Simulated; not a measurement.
# What r²SCAN and PBE0 cost for CH6Ge2S

CH6Ge2S has 10 atoms, and is taken here as neutral and with spin multiplicity 3, which need not be its ground state. A run at the PBE0/def2-TZVPD level (245 basis functions) took 5.5 min, on 2 threads of an AMD EPYC (Zen 3).

Neighbour distances include: Ge–Ge 2.91 Å, Ge–S 2.27 Å, Ge–C 1.98 Å, Ge–H 1.54 Å. Single point, computed with an electronic-structure code. Settings: def2-TZVPD (245 functions); unrestricted. PBE0 took 5.5 min on 2 threads of an AMD EPYC (Zen 3). Result: energy −4593.09949 hartree.

Another geometry was used too. Neighbour distances include: Ge–Ge 2.91 Å, Ge–S 2.23 Å, Ge–C 2.00 Å, Ge–H 1.52 Å. Single point, computed with an electronic-structure code. Settings: def2-SVP (126 functions); unrestricted; no search from other starts. r²SCAN-D4 took 13 s on 2 threads of an AMD EPYC (Zen 3). Result: energy −4593.03680 hartree.

The PBE0/def2-TZVPD run was launched with `dft run input.yaml --threads 2 --pin off --max-ram 4350MiB --events-out events.jsonl --progress --plain --runs-dir runs`.

Each time is the wall time of a single run on a host shared with other jobs, which makes it rough. The times of the program are those of a development build of December 2026. Unless noted, its times include a search for a lower state from other starts. Results belong to these settings; their convergence is not shown here.
